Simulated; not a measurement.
# How long does PBE0 take for ZrSiNH4Cl3?

ZrSiNH4Cl3 has 10 atoms, and is taken here with a charge of −1 and with spin multiplicity 2. A run at the PBE0-D4/def2-TZVPD level (294 basis functions) took 2.4 min, on 4 threads of an Arm Neoverse V1. Every run below took under five minutes.

Neighbour distances include: Zr–Cl 2.34 to 2.35 Å, Zr–Si 3.33 Å, Zr–N 1.99 Å, Si–N 1.76 Å. Single points, computed with an electronic-structure code. Settings: def2-TZVPD (294 functions); unrestricted; no search from other starts; core potential. Each one ran with 4 threads of an Arm Neoverse V1.

| Method | Energy (hartree) | Wall time | Notes |
| --- | --- | --- | --- |
| PBE-D4 | −1773.95521 | 17 s | started from an earlier run |
| r²SCAN-D4 | −1774.59845 | 74 s | started from an earlier run |
| PBE0-D4 | −1774.07498 | 2.4 min |  |

No ratio to PBE-D4 is drawn for r²SCAN-D4 or PBE0-D4, because of different settings or a start from an earlier run. The highest filled level lies above zero in at least one run, where the extra charge is then held only by the finite basis.

The PBE0-D4 run was launched with `dft run in.yaml --threads 4 --pin off --events-out ev --progress --plain --max-ram 4787MiB`.

Times are wall-clock times, each measured once on a shared host, where other jobs can slow it. The times of the program are those of a development build of December 2026. Results belong to these settings; their convergence is not shown here.
